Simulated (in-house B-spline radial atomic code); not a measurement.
[The picture that belongs here is missing.]

The Po⁹⁺ ion in the configuration [Xe] 4f14 5d7 (high spin). Computed with an in-house B-spline radial code: scalar-relativistic (spin-free one-electron X2C) OLYP, spin-polarised, spherical fractional occupations, Fermi nucleus, basis-set limit. Radial functions and radii carry no picture-change correction.

The plot shows the radial probability densities P² of 5d up and 5p up.

Read the plot.

5p up: outer maximum at 0.830 bohr, ⟨r⟩ = 0.893 bohr, 3 nodes, eigenvalue −239.7 eV; 5d up: outer maximum at 0.963 bohr, ⟨r⟩ = 1.06 bohr, 2 nodes, eigenvalue −161.1 eV.

The calculation behind this took 0.4 s on one thread (processor not recorded).
